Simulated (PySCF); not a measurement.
# C4H8O3S: results and run times by method

C4H8O3S (SMILES C=CC(C)S(=O)(=O)O) has 16 atoms, and is taken here as neutral and with spin multiplicity 1. An NMR calculation at the PBE0/pcSseg-1 level (183 basis functions) needed 29 s in PySCF, on 1 thread of an Arm Neoverse V1. Every run below took under five minutes.

Neighbour distances include: S–O 1.44 to 1.62 Å, C–S 1.81 Å, C–C 1.33 to 1.52 Å, O–H 0.97 Å. TDDFT calculation with polarisability, run with PySCF 2.14.0 (with in-house routines). Settings: def2-SVPD (240 functions); density fitting; continuum solvent, methanol. CAM-B3LYP (6 singlets) took 80 s on 1 thread of an Arm Neoverse V1. Result: lowest singlet excitation 6.93 eV, HOMO–LUMO gap 9.81 eV.

The geometry is the same as above. NMR calculation with field gradients, computed with PySCF 2.14.0 (with in-house routines). Settings: pcSseg-1 (183 functions); density fitting; continuum solvent, methanol. PBE0 took 29 s on 1 thread of an Arm Neoverse V1. Result: mean C shielding 93.8 ppm, mean H shielding 27.20 ppm, HOMO–LUMO gap 7.48 eV.

Times are wall-clock times, each measured once on a host shared with other jobs, which makes it rough. Results belong to these settings; their convergence is not shown here.
